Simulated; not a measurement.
# C10H10Br2Hf at 2 levels of theory: results, times and hardware

C10H10Br2Hf has 23 atoms, and is taken here with a charge of −1 and with spin multiplicity 2. A run at the PBE0-D4/def2-SVP level (286 basis functions) needed 42 s, on 4 threads of an Arm Neoverse V1. Every run below took under a minute.

Neighbour distances: Hf–Br 2.58 Å, Hf–C 2.51 to 2.56 Å, C–C 1.42 to 1.43 Å, C–H 1.10 Å. Single points, run with an electronic-structure code. Settings: def2-SVP (286 functions); unrestricted; no search from other starts; core potential. Each one ran with 4 threads of an Arm Neoverse V1.

| Method | Energy (hartree) | Wall time | Notes |
| --- | --- | --- | --- |
| PBE-D4 | −5581.50998 | 21 s | started from an earlier run |
| PBE0-D4 | −5581.70720 | 42 s |  |

No ratio is drawn from the two times, since the runs differ in settings. The highest filled level lies above zero in at least one run, where the extra charge is then held only by the finite basis.

The PBE0-D4 run was launched with `dft run in.yaml --threads 4 --pin off --events-out ev --progress --plain --max-ram 6963MiB`.

Times are wall-clock times, each measured once on a shared host, where other jobs can slow it. The times of the program are those of a development build of December 2026. The results hold for the settings shown, and need not be converged.
